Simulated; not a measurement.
Timings for C2H4Li: r²SCAN, CCSD(T) and more

C2H4Li has 7 atoms, and is taken here with a charge of −1 and with spin multiplicity 1. A run at the CCSD(T)/def2-TZVPPD level (164 basis functions) needed 17 s, on 2 threads of an Arm Neoverse V1. Every run below took under a minute.

Neighbour distances: C–C 1.23 Å, C–H 1.08 Å, Li–H 1.75 Å. No bond of normal length joins C2H2 and LiH2, which come within 2.65 Å. Single points, run with an electronic-structure code. Each run used 2 threads of an Arm Neoverse V1.

Method   Basis                        Energy (hartree)  Correlation energy (hartree)  HOMO–LUMO gap (eV)  Wall time  Notes
PBE0     def2-TZVPD (127 functions)   −85.92043         –                             4.39                1.9 s      also forces
CCSD(T)  def2-TZVPPD (164 functions)  −85.86095         −0.45475                      –                   17 s       2 frozen orbitals

No ratio is drawn from the two times, since the runs differ in settings.

Another geometry was used too. Neighbour distances: C–C 1.20 Å, C–H 1.05 to 1.06 Å, Li–H 1.52 to 1.60 Å. No bond of normal length joins C2H2 and LiH2, which come within 2.02 Å. Single point, computed with an electronic-structure code. Settings: def2-SVPD (84 functions); no search from other starts. r²SCAN-D4 took 1.1 s on 2 threads of an Arm Neoverse V1. Result: energy −85.87657 hartree.

The CCSD(T)/def2-TZVPPD run was launched with:
    dft run input.yaml --threads 2 --pin off --max-ram 4350MiB --events-out events.jsonl --progress --plain --runs-dir runs

Times are wall-clock times, each measured once on a host shared with other jobs, which makes it rough. The times of the program are those of a development build of December 2026. Unless noted, its times include a search for a lower state from other starts. The results hold for the settings shown, and need not be converged.
